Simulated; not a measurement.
Si3NH8Cl: results and run times by method

Si3NH8Cl (SMILES [SiH3]N[SiH2][SiH2]Cl) has 13 atoms, and is taken here as neutral and with spin multiplicity 1. A run at the CCSD(T)/def2-TZVPP level (311 basis functions) took 10 min, on 4 threads of an Intel Xeon at 2.5 GHz.

Neighbour distances include: Si–Cl 2.07 Å, Si–Si 2.35 Å, Si–N 1.73 Å, Si–H 1.48 to 1.49 Å. Single points, computed with an electronic-structure code. Each one ran with 4 threads of an Intel Xeon at 2.5 GHz.

Method     Basis                       Energy (hartree)  Correlation energy (hartree)  HOMO–LUMO gap (eV)  Dipole (D)  Wall time  Notes
PBE-D4     def2-TZVPP (311 functions)  −1387.68535       –                             4.63                1.61        6.0 s      also forces
r²SCAN-D4  def2-TZVPP (311 functions)  −1388.25649       –                             5.23                1.68        9.5 s      also forces
B3LYP-D4   def2-TZVPP (311 functions)  −1388.50333       –                             6.39                1.68        14 s       also forces
PBE0-D4    def2-TZVPP (311 functions)  −1387.82015       –                             6.75                –           10 s
ωB97X-V    def2-TZVPP (311 functions)  −1388.17796       –                             11.13               –           16 s
B2PLYP     def2-TZVPP (311 functions)  −1387.85449       –                             –                   –           13 s       21 frozen orbitals
MP2        def2-QZVPP (577 functions)  −1386.45565       −0.83776                      –                   –           62 s       21 frozen orbitals
CCSD(T)    def2-TZVPP (311 functions)  −1386.45815       −0.88340                      –                   –           10 min     21 frozen orbitals

At the same numerical settings on the same kind of machine, r²SCAN-D4/def2-TZVPP took about 1.6 times as long as PBE-D4/def2-TZVPP, and B3LYP-D4/def2-TZVPP about 2.2 times. No ratio to PBE-D4/def2-TZVPP is drawn for the other higher levels, since the runs differ in settings.

The CCSD(T)/def2-TZVPP run was launched with:
    dft run in.yaml --threads 4 --pin off --events-out ev --progress --plain --max-ram 10444MiB

Times are wall-clock times, each measured once on a shared host, where other jobs can slow it. The program was a development build of December 2026, and later builds may differ in speed. Unless noted, its times include a search for a lower state from other starts. Results belong to these settings; their convergence is not shown here.
